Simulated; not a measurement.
How long does CCSD(T) take for C6H9ClGe?

C6H9ClGe has 17 atoms, and is taken here as neutral and with spin multiplicity 1. A run at the CCSD(T)/def2-SVP level (179 basis functions) finished in 2.4 min, on 4 threads of an Intel Xeon at 2.5 GHz, building on an earlier run.

Neighbour distances: Ge–Cl 2.20 Å, Ge–C 1.95 Å, C–C 1.34 Å, C–H 1.10 Å. Single points, computed with an electronic-structure code. Settings: no search from other starts. Hardware for each run: 4 threads of an Intel Xeon at 2.5 GHz.

Method      Basis                      Energy (hartree)  Correlation energy (hartree)  HOMO–LUMO gap (eV)  Dipole (D)  Wall time  Notes
PBE-D4      def2-TZVP (325 functions)  −2770.52483       –                             5.08                –           16 s       started from an earlier run
r²SCAN-D4   def2-TZVP (325 functions)  −2771.15321       –                             5.49                2.26        27 s       started from an earlier run; also forces
HF          STO-3G (66 functions)      −2735.97143       –                             16.34               –           1.5 s
PBE0-D4     def2-TZVP (325 functions)  −2770.64223       –                             7.20                –           26 s       started from an earlier run
r²SCAN0-D4  def2-TZVP (325 functions)  −2771.10641       –                             7.44                –           31 s       started from an earlier run
r²SCANh-D4  def2-TZVP (325 functions)  −2771.13364       –                             6.28                –           26 s       started from an earlier run
PBE-QIDH    def2-TZVP (325 functions)  −2770.17191       –                             –                   –           32 s       20 frozen orbitals; started from an earlier run
MP2         def2-TZVP (325 functions)  −2768.77692       −1.37951                      –                   –           26 s       20 frozen orbitals; started from an earlier run
RPA@PBE     def2-TZVP (325 functions)  −2769.54036       −2.23843                      –                   –           28 s       20 frozen orbitals; started from an earlier run
CCSD(T)     def2-SVP (179 functions)   −2767.98821       −1.26689                      –                   –           2.4 min    20 frozen orbitals; started from an earlier run

No ratio to PBE-D4/def2-TZVP is drawn for the higher levels, because of different settings or a start from an earlier run.

The CCSD(T)/def2-SVP run was launched with:
    dft run in.yaml --threads 4 --pin off --events-out ev --progress --plain --max-ram 4787MiB

Times are wall-clock times, each measured once on a host shared with other jobs, which makes it rough. The times of the program are those of a development build of December 2026. Results belong to these settings; their convergence is not shown here.
